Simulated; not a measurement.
The cost of calculations on GaBH2F2

GaBH2F2 has 6 atoms, and is taken here as neutral and with spin multiplicity 1. A run at the CCSD(T)/def2-TZVPP level (169 basis functions) took 64 s, on 2 threads of an Arm Neoverse V1. Every run below took under five minutes.

Neighbour distances: Ga–B 2.32 Å, B–F 1.32 Å, F–H 0.94 Å, B–H 1.25 Å. No bond of normal length joins HF and GaBHF, which come within 1.62 Å. Single points, run with an electronic-structure code. Settings: def2-TZVPP (169 functions). Each one ran with 2 threads of an Arm Neoverse V1.

Method     Energy (hartree)  Correlation energy (hartree)  HOMO–LUMO gap (eV)  Wall time  Notes
PBE-D4     −2150.17247       –                             –                   1.8 s
r²SCAN-D4  −2150.57369       –                             –                   3.9 s
B3LYP-D4   −2150.76018       –                             –                   2.6 s
PBE0-D4    −2150.21130       –                             2.98                2.5 s
ωB97M-V    −2150.52531       –                             –                   9.5 s
CCSD(T)    −2148.93430       −0.86012                      –                   64 s       12 frozen orbitals

On like hardware and at like settings, r²SCAN-D4 took about 2.1 times as long as PBE-D4, ωB97M-V about 5.3 times and CCSD(T) about 36 times.

The CCSD(T) run was launched with:
    dft run in.yaml --threads 2 --pin off --events-out ev --progress --plain --max-ram 4352MiB

Each time is the wall time of a single run on a host shared with other jobs, which makes it rough. The times of the program are those of a development build of December 2026. Unless noted, its times include a search for a lower state from other starts. Results belong to these settings; their convergence is not shown here.
